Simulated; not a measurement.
# Timings for BaRh3: LDA, r²SCAN and more

The system is a crystal of composition BaRh3. A run at the r²SCAN level (4 atoms, 8×8×8 k mesh) needed 7.7 s, on 2 threads of an Arm Neoverse V2. Every run below took under ten seconds.

Cell: 4 atoms, space group Pm-3m, edges of 4.215 Å, angles of 90°, 18.73 Å³ per atom. Single points with forces, stress and populations, run with an electronic-structure code. Settings: an 8×8×8 k mesh; no spin polarisation. Hardware for each run: 2 threads of an Arm Neoverse V2.
- LDA (plane waves to 420 eV with PAW): 3.0 s; no gap, pressure −10.0 GPa
- PBEsol (plane waves to 420 eV with PAW): 3.2 s; no gap, pressure −6.7 GPa
- r²SCAN (plane waves to 500 eV with PAW; also fields on a grid): 7.7 s; no gap, pressure −2.1 GPa

No ratio to LDA is drawn for r²SCAN, since the runs differ in settings.

The r²SCAN run was launched with `dft run input.yaml --threads 2 --pin off --max-ram 2662MiB --backend cpu --events-out ev --progress --plain --runs-dir out`.

Times are wall-clock times, each measured once on a host shared with other jobs, which makes it rough. The times of the program are those of a development build of December 2026. Results belong to these settings; their convergence is not shown here.
